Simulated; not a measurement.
# CHBrLiSi at 2 levels of theory: results, times and hardware

CHBrLiSi has 5 atoms, and is taken here with a charge of +1 and with spin multiplicity 1. A run at the r²SCAN-D4/def2-SVP level (78 basis functions) took 6.3 s, on 1 thread of an AMD EPYC (Zen 3).

Neighbour distances: Si–Br 2.33 Å, Li–Br 2.34 Å, Si–C 1.70 Å, C–H 1.09 Å. Single points, run with an electronic-structure code. Each run used 1 thread of an AMD EPYC (Zen 3).
- r²SCAN-D4 (def2-SVP, 78 functions; no search from other starts): 6.3 s; energy −2909.02061 hartree
- HF (STO-3G, 38 functions): 1.4 s; energy −2875.26278 hartree

No cost ratio is given, since the runs differ in settings.

The r²SCAN-D4/def2-SVP run was launched with `dft run input.yaml --threads 1 --pin off --max-ram 2610MiB --events-out events.jsonl --progress --plain --runs-dir runs`.

Each time is the wall time of a single run on a host shared with other jobs, which makes it rough. The times of the program are those of a development build of December 2026. Unless noted, its times include a search for a lower state from other starts. The results hold for the settings shown, and need not be converged.
